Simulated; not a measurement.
How long does r²SCAN take for CH6BFMgSi?

CH6BFMgSi has 11 atoms, and is taken here as neutral and with spin multiplicity 1. A run at the r²SCAN-D4/def2-SVP level (108 basis functions) needed 2.4 s, on 2 threads of an Arm Neoverse V1.

Neighbour distances include: Mg–Si 3.07 Å, Si–F 1.62 Å, Si–C 1.86 Å, Mg–C 2.18 Å. Single points, computed with an electronic-structure code. Each one ran with 2 threads of an Arm Neoverse V1.

Method     Basis                     Energy (hartree)  Wall time  Notes
r²SCAN-D4  def2-SVP (108 functions)  −655.57387        2.4 s      no search from other starts
HF         STO-3G (39 functions)     −646.02896        0.18 s

No ratio is drawn from the two times, since the runs differ in settings.

The r²SCAN-D4/def2-SVP run was launched with:
    dft run input.yaml --threads 2 --pin off --max-ram 4350MiB --events-out events.jsonl --progress --plain --runs-dir runs

Times are wall-clock times, each measured once on a shared host, where other jobs can slow it. The program was a development build of December 2026, and later builds may differ in speed. Unless noted, its times include a search for a lower state from other starts. The results hold for the settings shown, and need not be converged.
